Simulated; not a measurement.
# The cost of calculations on CH3PSi2

CH3PSi2 (SMILES [Si]1#P2[SiH2]C12) has 7 atoms, and is taken here as neutral and with spin multiplicity 1. A run at the r²SCAN-D4/def2-SVP level (83 basis functions) finished in 1.5 s, on 2 threads of an Intel Xeon Platinum 8259CL (Cascade Lake).

Neighbour distances include: Si–P 2.21 to 2.25 Å, C–P 1.98 Å, Si–C 1.87 to 1.89 Å, Si–H 1.45 to 1.46 Å. Single points, run with an electronic-structure code. Each run used 2 threads of an Intel Xeon Platinum 8259CL (Cascade Lake).

| Method | Basis | Energy (hartree) | HOMO–LUMO gap (eV) | Wall time | Notes |
| --- | --- | --- | --- | --- | --- |
| r²SCAN-D4 | def2-SVP (83 functions) | −959.76903 | 2.58 | 1.5 s | no search from other starts |
| HF | STO-3G (35 functions) | −947.16565 | – | 0.22 s |  |

No cost ratio is given, since the runs differ in settings.

The r²SCAN-D4/def2-SVP run was launched with `dft run input.yaml --threads 2 --pin off --max-ram 4350MiB --events-out events.jsonl --progress --plain --runs-dir runs`.

Each time is the wall time of a single run on a host shared with other jobs, which makes it rough. The times of the program are those of a development build of December 2026. Unless noted, its times include a search for a lower state from other starts. The results hold for the settings shown, and need not be converged.
